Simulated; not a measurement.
# What PBE and MP2 cost for AlGe19PH32

AlGe19PH32 has 53 atoms, and is taken here as neutral and with spin multiplicity 1. A run at the MP2/def2-SVP level (804 basis functions) needed 27 s, on one NVIDIA H100 GPU and 11 threads of an AMD EPYC 7R13 (Zen 3), building on an earlier run. Every run below took under a minute.

Neighbour distances include: Ge–Ge 2.45 Å, Ge–P 2.37 to 2.40 Å, Al–Ge 2.48 to 2.51 Å, Ge–H 1.55 to 1.56 Å. Single points, run with an electronic-structure code. Settings: no search from other starts; started from an earlier run. Each one ran with one NVIDIA H100 GPU and 11 threads of an AMD EPYC 7R13 (Zen 3).
- PBE-D4 (def2-SVP, 804 functions; density fitting): 17 s; energy −40055.12459 hartree, HOMO–LUMO gap 3.49 eV
- r²SCAN-D4 (def2-TZVP, 1178 functions; density fitting; also forces): 30 s; energy −40066.35796 hartree, HOMO–LUMO gap 3.83 eV, dipole 6.47 D
- HF (def2-TZVP, 1178 functions; density fitting): 56 s; energy −40033.59450 hartree, HOMO–LUMO gap 9.95 eV
- PBE0-D4 (def2-SVP, 804 functions; density fitting): 21 s; energy −40056.26000 hartree, HOMO–LUMO gap 5.09 eV
- MP2 (def2-SVP, 804 functions; 181 frozen orbitals): 27 s; energy −40033.00089 hartree, correlation energy −4.61833 hartree

No ratio to PBE-D4/def2-SVP is drawn for r²SCAN-D4/def2-TZVP, PBE0-D4/def2-SVP or MP2/def2-SVP, because of different settings or a start from an earlier run. A busy host probably lengthened the run of HF/def2-TZVP.

The MP2/def2-SVP run was launched with `dft run in.yaml --threads 11 --pin off --events-out ev --progress --plain --max-ram 174080MiB --backend cuda --devices 0, --max-vram 75GiB`.

Each time is the wall time of a single run on a shared host, where other jobs can slow it. The program was a development build of December 2026, and later builds may differ in speed. The results hold for the settings shown, and need not be converged.
